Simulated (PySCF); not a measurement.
# Timings for C9H7ClO: PBE and PBE0

C9H7ClO (SMILES O=C1CCc2c(Cl)cccc21) has 18 atoms, and is taken here as neutral and with spin multiplicity 1. An NMR calculation at the PBE0/pcSseg-1 level (229 basis functions) needed 1.9 min in PySCF, on 1 thread of an Intel Xeon at 2.5 GHz. Every run below took under five minutes.

Neighbour distances: C–Cl 1.73 Å, C–O 1.21 Å, C–C 1.39 to 1.53 Å, C–H 1.09 to 1.10 Å. NMR calculations, computed with PySCF 2.14.0 (with in-house routines). Settings: density fitting.

| Method | Basis | Mean C shielding (ppm) | Mean H shielding (ppm) | HOMO–LUMO gap (eV) | Wall time | Hardware | Notes |
| --- | --- | --- | --- | --- | --- | --- | --- |
| PBE | pcSseg-2 (501 functions) | 51.6 | 26.28 | 3.04 | 1.9 min | 2 threads, Intel Xeon Platinum 8488C (Sapphire Rapids) |  |
| PBE0 | pcSseg-1 (229 functions) | 58.9 | 26.15 | 5.53 | 1.9 min | 1 thread, Intel Xeon at 2.5 GHz | continuum solvent, dimethylsulfoxide |

No ratio is drawn from the two times, since the runs differ in hardware and settings.

Times are wall-clock times, each measured once on a shared host, where other jobs can slow it. Results belong to these settings; their convergence is not shown here.
